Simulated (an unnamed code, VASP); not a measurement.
# How long does r²SCAN take for CuAlCl4?

The system is a crystal of composition CuAlCl4. A relaxation of cell and atoms at the r²SCAN+rVV10 level (6 atoms, 4×4×6 k mesh) finished in 1.7 h in VASP, with 1 MPI rank on an Intel Xeon.

Starting cell: 6 atoms, space group Cmmm, edges of 6.025, 6.025 and 3.461 Å, angles of 90°, 90° and 80.3°, 20.64 Å³ per atom. Relaxation of cell and atoms, computed with VASP 6.6.1. Settings: plane waves to 660 eV with PAW (Al, Cl, Cu); a 4×4×6 k mesh; no spin polarisation. r²SCAN+rVV10 took 1.7 h with 1 MPI rank on an Intel Xeon. Result: relaxed volume 20.15 Å³/atom, gap 1.78 eV.

The time of r²SCAN+rVV10 includes a first relaxation with PBE, which took 16 min.

Starting cell: 6 atoms, space group P1, edges of 6.111, 6.012 and 3.507 Å, angles of 90.2°, 88.8° and 80.4°, 21.16 Å³ per atom. Relaxation of cell and atoms, computed with the unnamed code. Settings: plane waves to 420 eV with PAW; a 4×4×6 k mesh; no spin polarisation; PBEsol. Result: relaxed volume 20.40 Å³/atom, gap 1.67 eV.

Each step of the r²SCAN+rVV10 run was launched with `mpirun -np 1 vasp_std > vasp.out`.

Times are wall-clock times, each measured once on a host shared with other jobs, which makes it rough. The unnamed code was a development build of December 2026. Gaps are read on the k mesh, which can miss the band edges. The results hold for the settings shown, and need not be converged.
